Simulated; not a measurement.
# How long does MP2 take for Cd5S6?

Cd5S6 has 11 atoms, and is taken here as neutral and with spin multiplicity 1. A run at the MP2/def2-SVP level (263 basis functions) took 11 s, on 4 threads of an Intel Xeon 6975P-C (Granite Rapids), building on an earlier run. Every run below took under a minute.

Neighbour distances: Cd–Cd 3.17 to 3.32 Å, Cd–S 2.36 to 2.41 Å, S–S 2.10 to 2.15 Å. Single points, computed with an electronic-structure code. Hardware for each run: 4 threads of an Intel Xeon 6975P-C (Granite Rapids).

| Method | Basis | Energy (hartree) | Correlation energy (hartree) | HOMO–LUMO gap (eV) | Dipole (D) | Wall time | Notes |
| --- | --- | --- | --- | --- | --- | --- | --- |
| LDA | def2-TZVP (422 functions) | −3218.72314 | – | 1.86 | – | 4.1 s | no search from other starts; core potential; started from an earlier run |
| PBE-D4 | def2-TZVP (422 functions) | −3227.37603 | – | 1.94 | – | 7.0 s | no search from other starts; core potential; started from an earlier run |
| r²SCAN-D4 | def2-TZVP (422 functions) | −3228.45934 | – | 2.22 | – | 16 s | no search from other starts; core potential; started from an earlier run |
| HF | STO-3G (189 functions) | −29417.29566 | – | 8.78 | – | 7.0 s | no search from other starts |
| PBE0-D4 | def2-TZVP (422 functions) | −3227.48496 | – | 3.49 | 2.58 | 25 s | no search from other starts; core potential; started from an earlier run; also forces |
| r²SCAN0-D4 | def2-TZVP (422 functions) | −3228.23205 | – | 3.67 | – | 28 s | no search from other starts; core potential; started from an earlier run |
| PBE-QIDH | def2-SVP (263 functions) | −3224.95902 | – | – | – | 39 s | 30 frozen orbitals; core potential; also forces |
| MP2 | def2-SVP (263 functions) | −3221.40056 | −2.63304 | – | – | 11 s | 30 frozen orbitals; no search from other starts; core potential; started from an earlier run |

No ratio to PBE-D4/def2-TZVP is drawn for the higher levels, because of different settings or a start from an earlier run.

The MP2/def2-SVP run was launched with `dft run in.yaml --threads 4 --pin off --events-out ev --progress --plain --max-ram 6963MiB`.

Times are wall-clock times, each measured once on a host shared with other jobs, which makes it rough. The program was a development build of December 2026, and later builds may differ in speed. Unless noted, its times include a search for a lower state from other starts. Results belong to these settings; their convergence is not shown here.
